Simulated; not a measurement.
# C5H9N: results and run times by method

C5H9N (SMILES N=CCC1CC1) has 15 atoms, and is taken here as neutral and with spin multiplicity 1. A run at the CCSD(T)/def2-SVP level (129 basis functions) took 21 s, on 2 threads of an Intel Xeon Platinum 8375C (Ice Lake). Every run below took under a minute.

Neighbour distances: C–N 1.27 Å, C–C 1.51 to 1.52 Å, N–H 1.03 Å, C–H 1.09 to 1.11 Å. Single points, run with an electronic-structure code. Hardware for each run: 2 threads of an Intel Xeon Platinum 8375C (Ice Lake).

| Method | Basis | Energy (hartree) | Correlation energy (hartree) | Wall time | Notes |
| --- | --- | --- | --- | --- | --- |
| MP2 | def2-TZVPP (312 functions) | −250.10982 | −1.03977 | 9.3 s | 6 frozen orbitals |
| CCSD(T) | def2-SVP (129 functions) | −249.74112 | −0.94624 | 21 s | 6 frozen orbitals |

No ratio is drawn from the two times, since the runs differ in settings.

Another geometry was used too. Neighbour distances: C–N 1.25 Å, C–C 1.49 to 1.51 Å, N–H 1.02 Å, C–H 1.08 to 1.10 Å. Single point, run with an electronic-structure code. Settings: def2-SVP (129 functions); no search from other starts. r²SCAN-D4 took 2.0 s on 2 threads of an Intel Xeon Platinum 8375C (Ice Lake). Result: energy −250.30914 hartree, HOMO–LUMO gap 5.22 eV.

The CCSD(T)/def2-SVP run was launched with `dft run input.yaml --threads 2 --pin off --max-ram 5220MiB --events-out events.jsonl --progress --plain --runs-dir runs`.

Each time is the wall time of a single run on a shared host, where other jobs can slow it. The program was a development build of December 2026, and later builds may differ in speed. Unless noted, its times include a search for a lower state from other starts. The results hold for the settings shown, and need not be converged.
